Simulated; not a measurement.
# SiPH2F3 at 3 levels of theory: results, times and hardware

SiPH2F3 (SMILES F[SiH2]P(F)F) has 7 atoms, and is taken here as neutral and with spin multiplicity 1. A run at the CCSD(T)/def2-SVP level (88 basis functions) took 6.0 s, on 1 thread of an Intel Xeon 6975P-C (Granite Rapids).

Neighbour distances: Si–P 2.33 Å, P–F 1.64 Å, Si–F 1.64 Å, Si–H 1.50 Å. Single points, run with an electronic-structure code. Each one ran with 1 thread of an Intel Xeon 6975P-C (Granite Rapids).
- MP2 (def2-TZVPP, 205 functions; 13 frozen orbitals): 5.4 s; energy −930.42778 hartree, correlation energy −1.01259 hartree
- CCSD(T) (def2-SVP, 88 functions; 13 frozen orbitals): 6.0 s; energy −929.59672 hartree, correlation energy −0.80989 hartree

No ratio is drawn from the two times, since the runs differ in settings.

Another geometry was used too. Neighbour distances: Si–P 2.29 Å, P–F 1.63 Å, Si–F 1.61 Å, Si–H 1.45 Å. Single point, computed with an electronic-structure code. Settings: def2-SVP (88 functions); no search from other starts. r²SCAN-D4 took 1.4 s on 1 thread of an Intel Xeon 6975P-C (Granite Rapids). Result: energy −931.04188 hartree, HOMO–LUMO gap 4.39 eV.

The CCSD(T)/def2-SVP run was launched with `dft run input.yaml --threads 1 --pin off --max-ram 2610MiB --events-out events.jsonl --progress --plain --runs-dir runs`.

Times are wall-clock times, each measured once on a host shared with other jobs, which makes it rough. The times of the program are those of a development build of December 2026. Unless noted, its times include a search for a lower state from other starts. Results belong to these settings; their convergence is not shown here.
